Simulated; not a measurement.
# How long does r²SCAN take for LiBeAs?

The system is a crystal of composition LiBeAs. A relaxation of cell and atoms at the r²SCAN level (6 atoms, 8×8×6 k mesh) took 60 s, on 1 thread of an Arm Neoverse V2.

Starting cell: 6 atoms, space group P4/nmm, edges of 3.737, 3.737 and 6.165 Å, angles of 90°, 14.35 Å³ per atom. Relaxations of cell and atoms, computed with an electronic-structure code. Settings: an 8×8×6 k mesh; no spin polarisation. Hardware for each run: 1 thread of an Arm Neoverse V2.
- PBE (plane waves to 420 eV with PAW): 27 s; relaxed volume 14.49 Å³/atom, gap 1.01 eV
- r²SCAN (plane waves to 500 eV with PAW): 60 s; relaxed volume 14.42 Å³/atom, gap 1.42 eV

No ratio is drawn from the two times, since the runs differ in settings.

The r²SCAN run was launched with `dft run input.yaml --threads 1 --pin off --max-ram 2560MiB --backend cpu --events-out ev --progress --plain --runs-dir out`.

Each time is the wall time of a single run on a host shared with other jobs, which makes it rough. The program was a development build of December 2026, and later builds may differ in speed. Gaps are read on the k mesh, which can miss the band edges. Results belong to these settings; their convergence is not shown here.
